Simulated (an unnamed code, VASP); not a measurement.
# LiNbSe2: results and run times by method

The system is a crystal of composition LiNbSe2. A relaxation of cell and atoms at the r²SCAN+rVV10 level (8 atoms, 6×6×6 k mesh) finished in 67 s in the unnamed code, on 4 threads of an Arm Neoverse V1.

Starting cell: 8 atoms, space group I4_1/amd, edges of 6.388 Å, angles of 131.9°, 131.9° and 70.3°, 17.67 Å³ per atom. Relaxation of cell and atoms, run with the unnamed code. Further output: fields on a grid. Settings: plane waves to 500 eV with PAW; a 6×6×6 k mesh; no spin polarisation. r²SCAN+rVV10 took 67 s on 4 threads of an Arm Neoverse V1. Result: relaxed volume 18.11 Å³/atom, no gap.

The cell is the same as at the start above. Single point with forces and stress, computed with VASP 6.6.1. Settings: plane waves to 750 eV with PAW (Li_sv, Nb_sv, Se); a 6×6×6 k mesh; no spin polarisation; PBEsol. Result: no gap, pressure 0.0 GPa.

The r²SCAN+rVV10 run was launched with `dft run input.yaml --threads 4 --pin off --max-ram 4608MiB --backend cpu --events-out ev --progress --plain --runs-dir out`.

Times are wall-clock times, each measured once on a shared host, where other jobs can slow it. The times of the unnamed code are those of a development build of December 2026. Results belong to these settings; their convergence is not shown here.
